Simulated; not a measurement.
# C4H4Cl3F: results and run times by method

C4H4Cl3F (SMILES C=CC(Cl)(Cl)C(F)Cl) has 12 atoms, and is taken here as neutral and with spin multiplicity 1. A run at the CCSD(T)/def2-SVP level (144 basis functions) finished in 31 s, on 4 threads of an Arm Neoverse V2. Every run below took under a minute.

Neighbour distances: C–Cl 1.78 to 1.81 Å, C–F 1.36 Å, C–C 1.34 to 1.55 Å, C–H 1.10 to 1.11 Å. Single points, computed with an electronic-structure code. Hardware for each run: 4 threads of an Arm Neoverse V2.

| Method | Basis | Energy (hartree) | Correlation energy (hartree) | Wall time | Notes |
| --- | --- | --- | --- | --- | --- |
| MP2 | def2-TZVPP (337 functions) | −1633.30163 | −1.47621 | 12 s | 20 frozen orbitals |
| CCSD(T) | def2-SVP (144 functions) | −1632.28661 | −1.23312 | 31 s | 20 frozen orbitals |

No cost ratio is given, since the runs differ in settings.

Another geometry was used too. Neighbour distances: C–Cl 1.77 to 1.81 Å, C–F 1.35 Å, C–C 1.32 to 1.53 Å, C–H 1.08 to 1.10 Å. Single point, run with an electronic-structure code. Settings: def2-SVP (144 functions); no search from other starts. r²SCAN-D4 took 2.4 s on 4 threads of an Arm Neoverse V2. Result: energy −1634.39622 hartree.

The CCSD(T)/def2-SVP run was launched with `dft run input.yaml --threads 4 --pin off --max-ram 7830MiB --events-out events.jsonl --progress --plain --runs-dir runs`.

Times are wall-clock times, each measured once on a host shared with other jobs, which makes it rough. The times of the program are those of a development build of December 2026. Unless noted, its times include a search for a lower state from other starts. The results hold for the settings shown, and need not be converged.
